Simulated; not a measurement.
# Si14H22 at 7 levels of theory: results, times and hardware

Si14H22 has 36 atoms, and is taken here as neutral and with spin multiplicity 3, which need not be its ground state. A run at the RPA@PBE/def2-SVP level (362 basis functions) finished in 5.5 s, on one NVIDIA H100 GPU and 2 threads of an AMD EPYC 7R13 (Zen 3), building on an earlier run.

Neighbour distances: Si–Si 2.33 to 2.36 Å, Si–H 1.51 Å. Single points, run with an electronic-structure code. Settings: unrestricted; no search from other starts; started from an earlier run. Each one ran with one NVIDIA H100 GPU and 2 threads of an AMD EPYC 7R13 (Zen 3).

| Method | Basis | Energy (hartree) | Correlation energy (hartree) | Wall time | Notes |
| --- | --- | --- | --- | --- | --- |
| PBE-D4 | def2-TZVP (650 functions) | −4064.22682 | – | 7.0 s | density fitting |
| r²SCAN-D4 | def2-TZVP (650 functions) | −4065.92289 | – | 9.0 s | density fitting |
| HF | def2-TZVP (650 functions) | −4057.98544 | – | 6.5 s | density fitting |
| B3LYP-D4 | def2-TZVP (650 functions) | −4066.64285 | – | 9.0 s | density fitting |
| HSE06-D4 | def2-TZVP (650 functions) | −4064.53599 | – | 8.0 s | density fitting |
| PBE0-D4 | def2-TZVP (650 functions) | −4064.63187 | – | 8.5 s | density fitting |
| RPA@PBE | def2-SVP (362 functions) | −4059.03063 | −2.62292 | 5.5 s | 70 frozen orbitals |

No ratio to PBE-D4/def2-TZVP is drawn for the higher levels, because of different settings or a start from an earlier run.

The RPA@PBE/def2-SVP run was launched with `dft run in.yaml --threads 2 --pin off --events-out ev --progress --plain --max-ram 22528MiB --backend cuda --devices 0, --max-vram 18GiB`.

Each time is the wall time of a single run on a host shared with other jobs, which makes it rough. Other jobs may have used the GPU too. The program was a development build of December 2026, and later builds may differ in speed. The results hold for the settings shown, and need not be converged.
